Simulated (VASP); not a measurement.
# Timings for OsFe3: PBE and r²SCAN

The system is a crystal of composition OsFe3. A run at the r²SCAN level (4 atoms, 12×12×12 k mesh) needed 3.6 min in VASP, with 1 MPI rank on an Intel Xeon Platinum 8488C (Sapphire Rapids).

Cell: 4 atoms, space group Pm-3m, edges of 3.567 Å, angles of 90°, 11.34 Å³ per atom. Single points, computed with VASP 6.6.1. Settings: plane waves to 520 eV with PAW (Fe, Os); a 12×12×12 k mesh; no spin polarisation. Hardware for each run: 1 MPI rank on an Intel Xeon Platinum 8488C (Sapphire Rapids).
- PBE: 57 s; no gap, pressure −0.4 GPa
- r²SCAN: 3.6 min; no gap, pressure −8.3 GPa

On like hardware and at like settings, r²SCAN took about 3.7 times as long as PBE. The time of r²SCAN includes a first step with PBE, which took 40 s.

Each step of the r²SCAN run was launched with `mpirun -np 1 vasp_std > vasp.out`.

Each time is the wall time of a single run on a host shared with other jobs, which makes it rough. Results belong to these settings; their convergence is not shown here.
